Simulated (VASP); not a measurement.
# MgFe3O: results and run times by method

The system is a crystal of composition MgFe3O. A run at the r²SCAN level (5 atoms, 10×10×6 k mesh) took 19 min in VASP, with 1 MPI rank on an Intel Xeon.

Cell: 5 atoms, space group P4/mmm, edges of 2.947, 2.947 and 6.827 Å, angles of 90°, 11.86 Å³ per atom. Single points with forces, stress and populations, run with VASP 6.6.1. Settings: a 10×10×6 k mesh; spin-polarised. Each one ran with 1 MPI rank on an Intel Xeon.

| Method | Basis | Gap (eV) | Pressure (GPa) | Largest force (eV/Å) | Net moment (μB) | Wall time |
| --- | --- | --- | --- | --- | --- | --- |
| PBE | PAW (Fe, Mg, O), 600 eV | none | −0.5 | 0.031 | 7.99 | 2.8 min |
| r²SCAN | PAW (Fe, Mg, O), 660 eV | none | −1.5 | 0.221 | 8.57 | 19 min |

No ratio is drawn from the two times, since the runs differ in settings. The time of r²SCAN includes a first step with PBE, which took 5.7 min.

Each step of the r²SCAN run was launched with `mpirun -np 1 vasp_std > vasp.out`.

Each time is the wall time of a single run on a shared host, where other jobs can slow it. Results belong to these settings; their convergence is not shown here.
